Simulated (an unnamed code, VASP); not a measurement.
# How long does r²SCAN take for CaPbCl6?

The system is a periodic cell of composition CaPbCl6. A relaxation of cell and atoms at the r²SCAN+rVV10 level (8 atoms, 4×6×4 k mesh) needed 1.8 min in the unnamed code, on 4 threads of an Arm Neoverse V1.

Starting cell: 8 atoms, edges of 6.442, 6.454 and 7.049 Å, angles of 62.6°, 89.9° and 60.1°, 26.93 Å³ per atom. Relaxation of cell and atoms, run with the unnamed code. Settings: plane waves to 500 eV with PAW; a 4×6×4 k mesh; no spin polarisation. r²SCAN+rVV10 took 1.8 min on 4 threads of an Arm Neoverse V1. Result: relaxed volume 26.70 Å³/atom, gap 1.88 eV.

The cell is the same as at the start above. Single point with forces and stress, computed with VASP 6.6.1. Settings: plane waves to 500 eV with PAW (Ca_sv, Cl, Pb_d); a 4×4×4 k mesh; no spin polarisation; PBEsol. Result: gap 1.51 eV, pressure 0.0 GPa, largest force 0.016 eV/Å.

The r²SCAN+rVV10 run was launched with `dft run input.yaml --threads 4 --pin off --max-ram 4608MiB --backend cpu --events-out ev --progress --plain --runs-dir out`.

Times are wall-clock times, each measured once on a shared host, where other jobs can slow it. The unnamed code was a development build of December 2026, and later builds may differ in speed. Gaps are read on the k mesh, which can miss the band edges. The results hold for the settings shown, and need not be converged.
